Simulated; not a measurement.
How long does CCSD(T) take for CH6BN?

CH6BN has 9 atoms, and is taken here as neutral and with spin multiplicity 3, which need not be its ground state. A run at the CCSD(T)/def2-QZVPP level (351 basis functions) finished in 45 s, on one NVIDIA H100 GPU and 1 thread of an AMD EPYC 7R13 (Zen 3). Every run below took under a minute.

Neighbour distances include: C–N 1.44 Å, B–N 1.39 Å, N–H 1.01 Å, C–H 1.10 Å. The geometry need not be a minimum. Single points, computed with an electronic-structure code. Settings: unrestricted.

Method   Basis                       Energy (hartree)  Correlation energy (hartree)  Wall time  Hardware                                           Notes
PBE      def2-TZVP (129 functions)   −121.00531        –                             9.5 s      1 thread, AMD EPYC 7R13 (Zen 3)
r²SCAN   def2-TZVP (129 functions)   −121.10493        –                             10 s       1 thread, AMD EPYC 7R13 (Zen 3)
B3LYP    def2-TZVP (129 functions)   −121.18857        –                             8.5 s      1 thread, AMD EPYC 7R13 (Zen 3)
PBE0     def2-TZVP (129 functions)   −121.02467        –                             4.4 s      1 thread, AMD EPYC 7R13 (Zen 3)
ωB97M-V  def2-TZVP (129 functions)   −121.09696        –                             25 s       1 thread, AMD EPYC 7R13 (Zen 3)
B2PLYP   def2-TZVP (129 functions)   −121.05274        –                             5.0 s      1 thread, AMD EPYC 7R13 (Zen 3)                    3 frozen orbitals
CCSD(T)  def2-TZVPP (177 functions)  −120.90286        −0.52069                      10 s       1 × NVIDIA H100 + 1 thread, AMD EPYC 7R13 (Zen 3)  3 frozen orbitals
CCSD(T)  def2-QZVPP (351 functions)  −120.93737        −0.54842                      45 s       1 × NVIDIA H100 + 1 thread, AMD EPYC 7R13 (Zen 3)  3 frozen orbitals

No ratio to PBE/def2-TZVP is drawn for the higher levels, because of different hardware or settings or searches for a lower state.

The CCSD(T)/def2-QZVPP run was launched with:
    dft run in.yaml --threads 1 --pin off --events-out ev --progress --plain --max-ram 16896MiB --backend cuda --devices 0, --max-vram 18GiB

Times are wall-clock times, each measured once on a shared host, where other jobs can slow it. Other jobs may have used the GPU too. The times of the program are those of a development build of December 2026. Unless noted, its times include a search for a lower state from other starts. Results belong to these settings; their convergence is not shown here.
